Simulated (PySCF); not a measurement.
# C2LuN2: results and run times by method

C2LuN2 has 5 atoms, and is taken here with a charge of +1 and with spin multiplicity 1. A run at the CAM-B3LYP level (137 basis functions) needed 19 s in PySCF, on 4 threads of an Intel Xeon at 2.5 GHz (Skylake/Cascade Lake), building on an earlier run. Every run below took under a minute.

Neighbour distances: Lu–C 2.17 Å, C–N 1.17 Å. Single points with forces, run with PySCF 2.14.0. Settings: Lu def2-SVP with ECP28, C def2-SVP, N def2-SVP (137 functions); density fitting; started from an earlier run. Hardware for each run: 4 threads of an Intel Xeon at 2.5 GHz (Skylake/Cascade Lake).

| Method | Energy (hartree) | HOMO–LUMO gap (eV) | Wall time |
| --- | --- | --- | --- |
| PBE | −1421.56038 | 2.93 | 18 s |
| CAM-B3LYP | −1421.29226 | 7.37 | 19 s |

No cost ratio is given, because of a start from an earlier run.

The CAM-B3LYP run was launched with `OMP_NUM_THREADS=4 python run.py`.

Times are wall-clock times, each measured once on a host shared with other jobs, which makes it rough. The results hold for the settings shown, and need not be converged.
